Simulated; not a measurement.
# What PBE and PBE0 cost for C32H26

C32H26 (SMILES [H]C=Cc1ccc(C=Cc2ccc(C=Cc3ccc(C=Cc4ccccc4)cc3)cc2)cc1) has 58 atoms, and is taken here as neutral and with spin multiplicity 3, which need not be its ground state. A run at the PBE0-D4/def2-TZVP level (1148 basis functions) took 42 s, on one NVIDIA H100 GPU and 2 threads of an AMD EPYC 7R13 (Zen 3). Every run below took under a minute.

Neighbour distances: C–C 1.34 to 1.46 Å, C–H 1.09 to 1.10 Å. Single points, computed with an electronic-structure code. Settings: def2-TZVP (1148 functions); unrestricted; no search from other starts; density fitting. Hardware for each run: one NVIDIA H100 GPU and 2 threads of an AMD EPYC 7R13 (Zen 3).
- PBE-D4 (started from an earlier run): 19 s; energy −1233.86516 hartree
- PBE0-D4: 42 s; energy −1233.95566 hartree

No ratio is drawn from the two times, since the runs differ in settings.

The PBE0-D4 run was launched with `dft run in.yaml --threads 2 --pin off --events-out ev --progress --plain --max-ram 32768MiB --backend cuda --devices 0, --max-vram 18GiB`.

Times are wall-clock times, each measured once on a host shared with other jobs, which makes it rough. Other jobs may have used the GPU too. The times of the program are those of a development build of December 2026. The results hold for the settings shown, and need not be converged.
